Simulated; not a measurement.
# What BLYP and CCSD(T) cost for C3H7ClO

C3H7ClO (SMILES CC(C)(O)Cl) has 12 atoms, and is taken here as neutral and with spin multiplicity 1. A run at the CCSD(T)/def2-TZVPP level (264 basis functions) finished in 3.0 min, on 4 threads of an Arm Neoverse V2.

Neighbour distances include: C–Cl 1.85 Å, C–O 1.38 Å, C–C 1.51 Å, O–H 0.96 Å. Single points, run with an electronic-structure code. Each run used 4 threads of an Arm Neoverse V2.

| Method | Basis | Energy (hartree) | Correlation energy (hartree) | HOMO–LUMO gap (eV) | Dipole (D) | Wall time | Notes |
| --- | --- | --- | --- | --- | --- | --- | --- |
| BLYP-D4 | def2-TZVPP (264 functions) | −653.99346 | – | 6.24 | – | 2.0 s |  |
| revPBE-D4 | def2-TZVPP (264 functions) | −653.94365 | – | 6.33 | – | 2.0 s |  |
| B97M-V | def2-TZVPP (264 functions) | −653.92283 | – | 7.08 | – | 8.5 s |  |
| r²SCAN-D4 | def2-TZVPP (264 functions) | −653.92357 | – | 6.96 | 2.20 | 4.5 s | also forces |
| HSE06-D4 | def2-TZVPP (264 functions) | −653.67309 | – | 8.06 | – | 3.0 s |  |
| PBE0-D4 | def2-TZVPP (264 functions) | −653.69214 | – | 8.85 | – | 2.7 s |  |
| r²SCANh-D4 | def2-TZVPP (264 functions) | −653.91333 | – | 7.92 | – | 4.8 s |  |
| B2PLYP | def2-TZVPP (264 functions) | −653.76805 | – | – | – | 5.5 s | 9 frozen orbitals |
| MP2 | def2-QZVPP (508 functions) | −653.19279 | −1.03062 | – | – | 32 s | 9 frozen orbitals |
| RPA@PBE | def2-TZVPP (264 functions) | −653.64379 | −1.55763 | – | – | 6.0 s | 9 frozen orbitals |
| CCSD(T) | def2-TZVPP (264 functions) | −653.18521 | −1.04487 | – | – | 3.0 min | 9 frozen orbitals |

At the same numerical settings on the same kind of machine, B2PLYP/def2-TZVPP took about 2.8 times as long as BLYP-D4/def2-TZVPP, RPA@PBE/def2-TZVPP about 3.0 times and CCSD(T)/def2-TZVPP about 90 times. No ratio to BLYP-D4/def2-TZVPP is drawn for r²SCAN-D4/def2-TZVPP or MP2/def2-QZVPP, since the runs differ in settings.

The CCSD(T)/def2-TZVPP run was launched with `dft run in.yaml --threads 4 --pin off --events-out ev --progress --plain --max-ram 10444MiB`.

Each time is the wall time of a single run on a host shared with other jobs, which makes it rough. The program was a development build of December 2026, and later builds may differ in speed. Unless noted, its times include a search for a lower state from other starts. The results hold for the settings shown, and need not be converged.
